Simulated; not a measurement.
# LaSi31 at 3 levels of theory: results, times and hardware

The system is a supercell of composition LaSi31 with a charge of +2 per cell. A run at the HSE06 level (32 atoms, 1×1×1 shifted k mesh) finished in 30 s, on 8 threads of an Intel Xeon 6975P-C (Granite Rapids), building on an earlier run. Every run below took under a minute.

Cell: 32 atoms, edges of 9.474 Å, angles of 109.5°, 20.46 Å³ per atom. Single points with forces, run with an electronic-structure code. Settings: a 1×1×1 shifted k mesh; spin-polarised; total moment held. Each run used 8 threads of an Intel Xeon 6975P-C (Granite Rapids).
- PBE (plane waves to 550 eV with PAW (an earlier set)): 8.2 s; gap 0.29 eV, largest force 0.029 eV/Å, net moment 1.00 μB
- r²SCAN (plane waves to 500 eV with PAW (an earlier set)): 13 s; gap 0.45 eV, largest force 0.241 eV/Å, net moment 1.00 μB
- HSE06 (plane waves to 420 eV with PAW (an earlier set); started from an earlier run; also populations, field gradients and analysis of states): 30 s; largest force 0.169 eV/Å

No ratio to PBE is drawn for r²SCAN or HSE06, since the runs differ in settings. At one k point in this cell, the results of HSE06 may be off.

The HSE06 run was launched with `dft run input.yaml --threads 8 --pin off --max-ram 18841MiB --backend cpu --events-out ev --progress --plain --runs-dir out`.

Each time is the wall time of a single run on a shared host, where other jobs can slow it. The times of the program are those of a development build of December 2026. With spin, its times can include a search for a lower state. Gaps lie between the cell's highest filled and lowest empty level on the k mesh. The 1×1×1 mesh is coarse, and a denser one would cost more. The results hold for the settings shown, and need not be converged.
